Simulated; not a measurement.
# What HF and r²SCAN cost for BSi2H5F2

BSi2H5F2 (SMILES F[SiH+][BH2-][SiH2]F) has 10 atoms, and is taken here as neutral and with spin multiplicity 1. A run at the r²SCAN-D4/def2-SVP level (103 basis functions) needed 1.0 s, on 2 threads of an Intel Xeon 6975P-C (Granite Rapids). Every run below took under ten seconds.

Neighbour distances: Si–F 1.63 Å, B–Si 1.91 to 2.00 Å, Si–H 1.47 to 1.48 Å, B–H 1.20 Å. Single points, run with an electronic-structure code. Each run used 2 threads of an Intel Xeon 6975P-C (Granite Rapids).

| Method | Basis | Energy (hartree) | HOMO–LUMO gap (eV) | Wall time | Notes |
| --- | --- | --- | --- | --- | --- |
| r²SCAN-D4 | def2-SVP (103 functions) | −806.06273 | 3.41 | 1.0 s | no search from other starts |
| HF | STO-3G (38 functions) | −794.54644 | – | 0.10 s |  |

No cost ratio is given, since the runs differ in settings.

The r²SCAN-D4/def2-SVP run was launched with `dft run input.yaml --threads 2 --pin off --max-ram 4350MiB --events-out events.jsonl --progress --plain --runs-dir runs`.

Times are wall-clock times, each measured once on a host shared with other jobs, which makes it rough. The times of the program are those of a development build of December 2026. Unless noted, its times include a search for a lower state from other starts. Results belong to these settings; their convergence is not shown here.
